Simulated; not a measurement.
C3H9BClN: results and run times by method

C3H9BClN (SMILES CCNB(C)Cl) has 15 atoms, and is taken here as neutral and with spin multiplicity 1. A run at the CCSD(T)/def2-SVP level (133 basis functions) took 18 s, on 4 threads of an Arm Neoverse V1. Every run below took under a minute.

Neighbour distances include: B–Cl 1.80 Å, C–N 1.46 Å, C–C 1.53 Å, B–N 1.40 Å. Single points, computed with an electronic-structure code. Each run used 4 threads of an Arm Neoverse V1.

Method   Basis                       Energy (hartree)  Correlation energy (hartree)  HOMO–LUMO gap (eV)  Dipole (D)  Wall time  Notes
PBE0     def2-SVPD (199 functions)   −658.97936        –                             7.90                2.71        4.8 s      also forces
MP2      def2-TZVPP (323 functions)  −658.69691        −1.02980                      –                   –           6.6 s      10 frozen orbitals
CCSD(T)  def2-SVP (133 functions)    −658.21228        −0.91593                      –                   –           18 s       10 frozen orbitals

No ratio to PBE0/def2-SVPD is drawn for MP2/def2-TZVPP or CCSD(T)/def2-SVP, since the runs differ in settings.

Another geometry was used too. Neighbour distances include: B–Cl 1.74 Å, C–N 1.45 Å, C–C 1.53 Å, B–N 1.38 Å. Single point, computed with an electronic-structure code. Settings: def2-SVP (133 functions); no search from other starts. r²SCAN-D4 took 1.7 s on 4 threads of an Arm Neoverse V1. Result: energy −659.20056 hartree.

The CCSD(T)/def2-SVP run was launched with:
    dft run input.yaml --threads 4 --pin off --max-ram 7830MiB --events-out events.jsonl --progress --plain --runs-dir runs

Times are wall-clock times, each measured once on a host shared with other jobs, which makes it rough. The times of the program are those of a development build of December 2026. Unless noted, its times include a search for a lower state from other starts. Results belong to these settings; their convergence is not shown here.
